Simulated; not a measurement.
# What PBE and CCSD(T) cost for C2H6BClOSi

C2H6BClOSi (SMILES C=C[SiH2]B(O)Cl) has 12 atoms, and is taken here as neutral and with spin multiplicity 1. A run at the CCSD(T)/def2-TZVPP level (292 basis functions) took 6.2 min, on 4 threads of an Arm Neoverse V1. Every run below took under ten minutes.

Neighbour distances include: B–Cl 1.77 Å, Si–C 1.86 Å, B–Si 2.03 Å, B–O 1.35 Å. Single points, run with an electronic-structure code. Each run used 4 threads of an Arm Neoverse V1.

| Method | Basis | Energy (hartree) | Correlation energy (hartree) | HOMO–LUMO gap (eV) | Dipole (D) | Wall time | Notes |
| --- | --- | --- | --- | --- | --- | --- | --- |
| PBE-D4 | def2-TZVPP (292 functions) | −929.18969 | – | 4.71 | 1.87 | 3.7 s | also forces |
| r²SCAN-D4 | def2-TZVPP (292 functions) | −929.59194 | – | 5.20 | 1.98 | 7.0 s | also forces |
| B3LYP-D4 | def2-TZVPP (292 functions) | −929.81207 | – | 6.47 | 1.99 | 8.0 s | also forces |
| PBE0-D4 | def2-TZVPP (292 functions) | −929.27014 | – | 6.86 | – | 4.8 s |  |
| ωB97X-V | def2-TZVPP (292 functions) | −929.58132 | – | 11.40 | – | 12 s |  |
| B2PLYP | def2-TZVPP (292 functions) | −929.35164 | – | – | – | 8.5 s | 14 frozen orbitals |
| MP2 | def2-QZVPP (548 functions) | −928.44713 | −1.04302 | – | – | 45 s | 14 frozen orbitals |
| CCSD(T) | def2-TZVPP (292 functions) | −928.44420 | −1.06969 | – | – | 6.2 min | 14 frozen orbitals |

On like hardware and at like settings, r²SCAN-D4/def2-TZVPP took about 1.9 times as long as PBE-D4/def2-TZVPP, and B3LYP-D4/def2-TZVPP about 2.2 times. No ratio to PBE-D4/def2-TZVPP is drawn for the other higher levels, since the runs differ in settings.

The CCSD(T)/def2-TZVPP run was launched with `dft run in.yaml --threads 4 --pin off --events-out ev --progress --plain --max-ram 10444MiB`.

Each time is the wall time of a single run on a shared host, where other jobs can slow it. The times of the program are those of a development build of December 2026. Unless noted, its times include a search for a lower state from other starts. The results hold for the settings shown, and need not be converged.
